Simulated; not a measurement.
# How long does r²SCAN take for C7H6BP?

C7H6BP (SMILES Bc1ccpcc1C#C) has 15 atoms, and is taken here as neutral and with spin multiplicity 1. A run at the r²SCAN-D4/def2-SVP level (160 basis functions) needed 5.7 s, on 2 threads of an Arm Neoverse V2. Every run below took under ten seconds.

Neighbour distances include: C–P 1.73 to 1.74 Å, C–C 1.20 to 1.42 Å, B–C 1.54 Å, C–H 1.05 to 1.08 Å. Single points, run with an electronic-structure code. Each one ran with 2 threads of an Arm Neoverse V2.
- r²SCAN-D4 (def2-SVP, 160 functions; no search from other starts): 5.7 s; energy −635.92595 hartree, HOMO–LUMO gap 3.14 eV
- HF (STO-3G, 55 functions): 0.40 s; energy −626.48487 hartree

No ratio is drawn from the two times, since the runs differ in settings.

The r²SCAN-D4/def2-SVP run was launched with `dft run input.yaml --threads 2 --pin off --max-ram 5220MiB --events-out events.jsonl --progress --plain --runs-dir runs`.

Each time is the wall time of a single run on a shared host, where other jobs can slow it. The program was a development build of December 2026, and later builds may differ in speed. Unless noted, its times include a search for a lower state from other starts. Results belong to these settings; their convergence is not shown here.
